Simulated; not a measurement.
# Timings for HfNBr: PBE, HSE06 and more

The system is a crystal of composition HfNBr. A run at the HSE06 level (6 atoms, 4×4×2 k mesh) finished in 43 s, on 4 threads of an Arm Neoverse V1. Every run below took under five minutes.

Cell: 6 atoms, space group Pmmn, edges of 3.559, 4.099 and 8.638 Å, angles of 90°, 21.00 Å³ per atom. Single points with forces and stress, run with an electronic-structure code. Settings: no spin polarisation.

| Method | Basis | k mesh | Gap (eV) | Pressure (GPa) | Largest force (eV/Å) | Wall time | Hardware | Notes |
| --- | --- | --- | --- | --- | --- | --- | --- | --- |
| PBE | PAW, 420 eV | 8×6×4 | 2.12 | 3.0 | 0.103 | 5.8 s | 4 threads, Arm Neoverse V1 | also bands on a path |
| r²SCAN | PAW, 500 eV | 8×6×4 | 2.52 | 1.0 | 0.010 | 14 s | 4 threads, Arm Neoverse V1 | also bands on a path |
| HSE06 | PAW, 420 eV | 4×4×2 | 3.23 | 1.3 | 0.041 | 43 s | 4 threads, Arm Neoverse V1 |  |
| PBE0 | PAW, 420 eV | 4×4×2 | 3.95 | 1.3 | 0.030 | 2.4 min | 1 × NVIDIA H100 + 1 thread, AMD EPYC 7R13 (Zen 3) | also bands on a path and fields on a grid |

No ratio to PBE is drawn for r²SCAN, HSE06 or PBE0, since the runs differ in hardware or settings.

Starting cell: 6 atoms, space group Pmmn, edges of 4.095, 3.543 and 8.600 Å, angles of 90°, 20.79 Å³ per atom. Relaxations of cell and atoms, run with an electronic-structure code. Settings: a 6×8×4 k mesh; no spin polarisation. Hardware for each run: 2 threads of an Intel Xeon 6975P-C (Granite Rapids).

| Method | Basis | Relaxed volume (Å³/atom) | Gap (eV) | Wall time |
| --- | --- | --- | --- | --- |
| PBE | PAW, 420 eV | 24.01 | 2.10 | 1.7 min |
| r²SCAN | PAW, 500 eV | 21.94 | 2.52 | 82 s |

No cost ratio is given, since the runs differ in settings.

The HSE06 run was launched with `dft run input.yaml --threads 4 --pin off --max-ram 4608MiB --backend cpu --events-out ev --progress --plain --runs-dir out`.

Each time is the wall time of a single run on a shared host, where other jobs can slow it. Other jobs may have used the GPU too. The program was a development build of December 2026, and later builds may differ in speed. Gaps are read on the k mesh, which can miss the band edges. Results belong to these settings; their convergence is not shown here.
